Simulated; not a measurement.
# Ga14GeN16: results and run times by method

The system is a supercell of composition Ga14GeN16. A run at the HSE06 level (31 atoms, 1×1×1 shifted k mesh) finished in 53 s, on one NVIDIA H100 GPU and 2 threads of an AMD EPYC 7R13 (Zen 3), building on an earlier run. Every run below took under a minute.

Cell: 31 atoms, edges of 6.437, 6.437 and 10.487 Å, angles of 90°, 90° and 120°, 12.14 Å³ per atom. Single points with forces, computed with an electronic-structure code. Settings: a 1×1×1 shifted k mesh; spin-polarised; total moment held. Each run used one NVIDIA H100 GPU and 2 threads of an AMD EPYC 7R13 (Zen 3).
- PBE (plane waves to 550 eV with PAW (an earlier set)): 5.8 s; gap 0.57 eV, largest force 0.019 eV/Å, net moment 2.00 μB
- r²SCAN (plane waves to 500 eV with PAW (an earlier set)): 13 s; gap 0.66 eV, largest force 0.310 eV/Å, net moment 2.00 μB
- HSE06 (plane waves to 420 eV with PAW (an earlier set); started from an earlier run; also populations, field gradients and analysis of states): 53 s; gap 1.08 eV, largest force 0.385 eV/Å, net moment 2.00 μB

No ratio to PBE is drawn for r²SCAN or HSE06, since the runs differ in settings. At one k point in this cell, the results of HSE06 may be off.

Each time is the wall time of a single run on a shared host, where other jobs can slow it. Other jobs may have used the GPU too. The times of the program are those of a development build of December 2026. With spin, its times can include a search for a lower state. Gaps lie between the cell's highest filled and lowest empty level on the k mesh. The 1×1×1 mesh is coarse, and a denser one would cost more. Results belong to these settings; their convergence is not shown here.
